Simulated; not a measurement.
# What PBEsol and r²SCAN cost for Cs3Bi2I9

The system is a periodic cell of composition Cs3Bi2I9. A run at the r²SCAN level (28 atoms, 6×6×2 k mesh) took 21 min, on 8 threads of an Intel Xeon at 2.5 GHz (Skylake/Cascade Lake).

Cell: 28 atoms, space group P6_3/mmc, edges of 8.326, 8.326 and 21.285 Å, angles of 90°, 90° and 120°, 45.64 Å³ per atom. Single points, computed with an electronic-structure code. Settings: a 6×6×2 k mesh; no spin polarisation. Each one ran with 8 threads of an Intel Xeon at 2.5 GHz (Skylake/Cascade Lake).

| Method | Basis | Gap (eV) | Pressure (GPa) | Largest force (eV/Å) | Wall time | Notes |
| --- | --- | --- | --- | --- | --- | --- |
| PBEsol | PAW, 420 eV | 2.04 | – | – | 5.0 min | started from an earlier run; also analysis of states |
| r²SCAN | PAW, 500 eV | 2.40 | 0.9 | 0.111 | 21 min | also forces, stress, bands on a path, DOS, populations and fields on a grid |

No ratio is drawn from the two times, since the runs differ in settings.

The r²SCAN run was launched with `dft run input.yaml --threads 8 --pin off --max-ram 22528MiB --backend cpu --events-out ev --progress --plain --runs-dir out`.

Times are wall-clock times, each measured once on a shared host, where other jobs can slow it. The times of the program are those of a development build of December 2026. Gaps are read on the k mesh, which can miss the band edges. The results hold for the settings shown, and need not be converged.
